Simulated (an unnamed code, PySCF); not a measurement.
# What r²SCAN cost for C5H5BrNP

C5H5BrNP (SMILES Cc1cc(Br)ncp1) has 13 atoms, and is taken here as neutral and with spin multiplicity 1.

Neighbour distances include: C–Br 1.91 Å, C–P 1.74 to 1.76 Å, C–N 1.31 Å, C–C 1.38 to 1.50 Å. Single points, run with the unnamed code. Each run used 4 threads of an Arm Neoverse V2.
- r²SCAN-D4 (def2-SVP, 159 functions; no search from other starts): 2.5 s; energy −3163.01277 hartree
- HF (STO-3G, 62 functions): 0.30 s; energy −3125.22791 hartree

No ratio is drawn from the two times, since the runs differ in settings.

Neighbour distances include: C–Br 1.91 Å, C–P 1.74 to 1.76 Å, C–N 1.31 Å, C–C 1.38 to 1.50 Å. NMR calculation with field gradients, run with PySCF 2.14.0 (with in-house routines). Settings: pcSseg-1 (192 functions); density fitting; PBE0. Result: mean C shielding 43.6 ppm, mean H shielding 26.35 ppm, HOMO–LUMO gap 5.26 eV.

The r²SCAN-D4/def2-SVP run was launched with `dft run input.yaml --threads 4 --pin off --max-ram 7830MiB --events-out events.jsonl --progress --plain --runs-dir runs`.

Times are wall-clock times, each measured once on a host shared with other jobs, which makes it rough. The times of the unnamed code are those of a development build of December 2026. Unless noted, its times include a search for a lower state from other starts. The results hold for the settings shown, and need not be converged.
